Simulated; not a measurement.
# How long does r²SCAN take for C3H10B2Si?

C3H10B2Si (SMILES B[SiH](B)CC=C) has 16 atoms, and is taken here as neutral and with spin multiplicity 1. A run at the r²SCAN-D4/def2-SVP level (138 basis functions) took 2.3 s, on 2 threads of an Intel Xeon at 2.7 GHz. Every run below took under ten seconds.

Neighbour distances include: Si–C 1.95 Å, B–Si 1.96 Å, C–C 1.32 to 1.48 Å, Si–H 1.49 Å. Single points, computed with an electronic-structure code. Each one ran with 2 threads of an Intel Xeon at 2.7 GHz.

| Method | Basis | Energy (hartree) | Wall time | Notes |
| --- | --- | --- | --- | --- |
| r²SCAN-D4 | def2-SVP (138 functions) | −459.05841 | 2.3 s | no search from other starts |
| HF | STO-3G (44 functions) | −452.30792 | 0.33 s |  |

No cost ratio is given, since the runs differ in settings.

The r²SCAN-D4/def2-SVP run was launched with `dft run input.yaml --threads 2 --pin off --max-ram 5220MiB --events-out events.jsonl --progress --plain --runs-dir runs`.

Times are wall-clock times, each measured once on a shared host, where other jobs can slow it. The times of the program are those of a development build of December 2026. Unless noted, its times include a search for a lower state from other starts. The results hold for the settings shown, and need not be converged.
